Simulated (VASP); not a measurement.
# Sn4Te3Se: results and run times by method

The system is a crystal of composition Sn4Te3Se. A relaxation of cell and atoms at the r²SCAN level (8 atoms, 4×4×4 k mesh) finished in 17 min in VASP, with 1 MPI rank on an Intel Xeon.

Starting cell: 8 atoms, space group Pm-3m, edges of 6.230 Å, angles of 90°, 30.23 Å³ per atom. Relaxations of cell and atoms, computed with VASP 6.6.1. Settings: no spin polarisation.
- LDA (plane waves to 500 eV with PAW (Se, Sn_d, Te); 2×2×2 mesh): 3.3 min with 1 MPI rank on an AMD EPYC (Zen 3); relaxed volume 29.14 Å³/atom, gap 0.13 eV
- r²SCAN (plane waves to 550 eV with PAW (Se, Sn_d, Te); 4×4×4 mesh): 17 min with 1 MPI rank on an Intel Xeon; relaxed volume 31.06 Å³/atom, gap 0.12 eV

No cost ratio is given, since the runs differ in hardware and settings. The time of r²SCAN includes a first relaxation with PBE, which took 5.2 min.

Each step of the r²SCAN run was launched with `mpirun -np 1 vasp_std > vasp.out`.

Each time is the wall time of a single run on a host shared with other jobs, which makes it rough. Gaps are read on the k mesh, which can miss the band edges. The results hold for the settings shown, and need not be converged.
